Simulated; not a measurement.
# C2H2OS: results and run times by method

C2H2OS (SMILES S=C1CO1) has 6 atoms, and is taken here as neutral and with spin multiplicity 1. A run at the CCSD(T)/def2-TZVPP level (163 basis functions) needed 34 s, on 2 threads of an Arm Neoverse V1. Every run below took under a minute.

Neighbour distances: C–S 1.59 Å, C–O 1.32 to 1.48 Å, C–C 1.44 Å, C–H 1.08 Å. Single points, computed with an electronic-structure code. Settings: def2-TZVPP (163 functions). Hardware for each run: 2 threads of an Arm Neoverse V1.

| Method | Energy (hartree) | Correlation energy (hartree) | HOMO–LUMO gap (eV) | Wall time | Notes |
| --- | --- | --- | --- | --- | --- |
| PBE-D4 | −550.50420 | – | – | 1.8 s |  |
| r²SCAN-D4 | −550.73255 | – | – | 3.7 s |  |
| B3LYP-D4 | −550.86160 | – | – | 2.5 s |  |
| PBE0-D4 | −550.53062 | – | 5.32 | 2.4 s |  |
| ωB97M-V | −550.76642 | – | – | 7.5 s |  |
| CCSD(T) | −550.06461 | −0.77500 | – | 34 s | 8 frozen orbitals |

At the same numerical settings on the same kind of machine, r²SCAN-D4 took about 2.1 times as long as PBE-D4, ωB97M-V about 4.3 times and CCSD(T) about 19 times.

The CCSD(T) run was launched with `dft run in.yaml --threads 2 --pin off --events-out ev --progress --plain --max-ram 4352MiB`.

Times are wall-clock times, each measured once on a shared host, where other jobs can slow it. The program was a development build of December 2026, and later builds may differ in speed. Unless noted, its times include a search for a lower state from other starts. Results belong to these settings; their convergence is not shown here.
